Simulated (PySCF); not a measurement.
# What CAM-B3LYP and PBE0 cost for C6H6F3P

C6H6F3P (SMILES C=CP(C#CC)C(F)(F)F) has 16 atoms, and is taken here as neutral and with spin multiplicity 1. An NMR calculation at the PBE0/pcSseg-1 level (207 basis functions) finished in 38 s in PySCF, on 1 thread of an Arm Neoverse V2. Every run below took under five minutes.

Neighbour distances: C–P 1.76 to 1.90 Å, C–F 1.33 to 1.34 Å, C–C 1.22 to 1.45 Å, C–H 1.09 to 1.10 Å. TDDFT calculation with polarisability, run with PySCF 2.14.0 (with in-house routines). Settings: def2-SVPD (261 functions); density fitting; continuum solvent, chloroform. CAM-B3LYP (6 singlets) took 90 s on 1 thread of an Arm Neoverse V2. Result: lowest singlet excitation 5.20 eV, HOMO–LUMO gap 8.68 eV.

The geometry is the same as above. NMR calculation, run with PySCF 2.14.0 (with in-house routines). Settings: pcSseg-1 (207 functions); density fitting; continuum solvent, water. PBE0 took 38 s on 1 thread of an Arm Neoverse V2. Result: mean C shielding 83.0 ppm, mean H shielding 26.75 ppm, HOMO–LUMO gap 6.35 eV.

Times are wall-clock times, each measured once on a host shared with other jobs, which makes it rough. Results belong to these settings; their convergence is not shown here.
